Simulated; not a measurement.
# CH6BO at 6 levels of theory: results, times and hardware

CH6BO has 9 atoms, and is taken here with a charge of +1 and with spin multiplicity 1. A run at the CCSD(T)/def2-TZVPP level (177 basis functions) needed 25 s, on 2 threads of an Arm Neoverse V1. Every run below took under a minute.

Neighbour distances include: C–O 1.47 Å, B–C 1.42 Å, O–H 0.97 to 0.98 Å, C–H 1.08 Å. Single points, run with an electronic-structure code. Settings: def2-TZVPP (177 functions). Each one ran with 2 threads of an Arm Neoverse V1.
- PBE-D4: 1.4 s; energy −141.26576 hartree
- r²SCAN-D4: 2.9 s; energy −141.36120 hartree
- B3LYP-D4: 1.9 s; energy −141.45891 hartree
- PBE0-D4: 1.8 s; energy −141.27570 hartree, HOMO–LUMO gap 6.39 eV
- ωB97M-V: 6.0 s; energy −141.36954 hartree
- CCSD(T) (3 frozen orbitals): 25 s; energy −141.15285 hartree, correlation energy −0.58849 hartree

On like hardware and at like settings, r²SCAN-D4 took about 2.1 times as long as PBE-D4, ωB97M-V about 4.3 times and CCSD(T) about 18 times.

The CCSD(T) run was launched with `dft run in.yaml --threads 2 --pin off --events-out ev --progress --plain --max-ram 4352MiB`.

Each time is the wall time of a single run on a host shared with other jobs, which makes it rough. The program was a development build of December 2026, and later builds may differ in speed. Unless noted, its times include a search for a lower state from other starts. Results belong to these settings; their convergence is not shown here.
